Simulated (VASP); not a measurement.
# How long does r²SCAN take for Mo6H?

The system is a crystal of composition Mo6H. A run at the r²SCAN level (7 atoms, 12×12×4 k mesh) needed 20 min in VASP, with 1 MPI rank on an AMD EPYC (Zen 5).

Cell: 7 atoms, space group P-3m1, edges of 2.993, 2.993 and 12.753 Å, angles of 90°, 90° and 120°, 14.13 Å³ per atom. Single points with forces and stress, computed with VASP 6.6.1. Settings: a 12×12×4 k mesh; no spin polarisation.
- PBE (plane waves to 520 eV with PAW (H, Mo_sv)): 4.1 min with 1 MPI rank on an Intel Xeon; no gap, pressure 0.4 GPa, largest force 0.005 eV/Å
- r²SCAN (plane waves to 550 eV with PAW (H, Mo_sv)): 20 min with 1 MPI rank on an AMD EPYC (Zen 5); no gap, pressure −1.8 GPa, largest force 0.018 eV/Å

No cost ratio is given, since the runs differ in hardware and settings. The time of r²SCAN includes a first step with PBE, which took 4.6 min.

Each step of the r²SCAN run was launched with `mpirun -np 1 vasp_std > vasp.out`.

Each time is the wall time of a single run on a shared host, where other jobs can slow it. Results belong to these settings; their convergence is not shown here.
